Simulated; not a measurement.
What PBE and CCSD(T) cost for K3I2

K3I2 has 5 atoms, and is taken here as neutral and with spin multiplicity 2. A run at the CCSD(T)/def2-SVP level (124 basis functions) finished in 96 s, on 4 threads of an Arm Neoverse V2, building on an earlier run.

Neighbour distances: K–I 3.41 to 3.43 Å, K–K 4.35 to 4.41 Å. Single points, computed with an electronic-structure code. Settings: unrestricted; no search from other starts; core potential; started from an earlier run. Each one ran with 4 threads of an Arm Neoverse V2.

Method     Basis                      Energy (hartree)  Correlation energy (hartree)  Dipole (D)  Wall time  Notes
LDA        def2-TZVP (199 functions)  −2389.37740       –                             –           3.4 s
PBE-D4     def2-TZVP (199 functions)  −2394.73455       –                             0.32        8.0 s      also forces
B97M-V     def2-TZVP (199 functions)  −2394.92952       –                             –           36 s
r²SCAN-D4  def2-TZVP (199 functions)  −2395.53873       –                             –           22 s
PBE0-D4    def2-TZVP (199 functions)  −2394.93333       –                             –           15 s
PBE-QIDH   def2-TZVP (199 functions)  −2394.33052       –                             –           21 s       23 frozen orbitals
MP2        def2-TZVP (199 functions)  −2392.52003       −1.49574                      –           12 s       23 frozen orbitals
CCSD(T)    def2-SVP (124 functions)   −2391.21706       −0.43363                      –           96 s       23 frozen orbitals

No ratio to PBE-D4/def2-TZVP is drawn for the higher levels, since the runs differ in settings.

The CCSD(T)/def2-SVP run was launched with:
    dft run in.yaml --threads 4 --pin off --events-out ev --progress --plain --max-ram 4787MiB

Times are wall-clock times, each measured once on a host shared with other jobs, which makes it rough. The program was a development build of December 2026, and later builds may differ in speed. The results hold for the settings shown, and need not be converged.
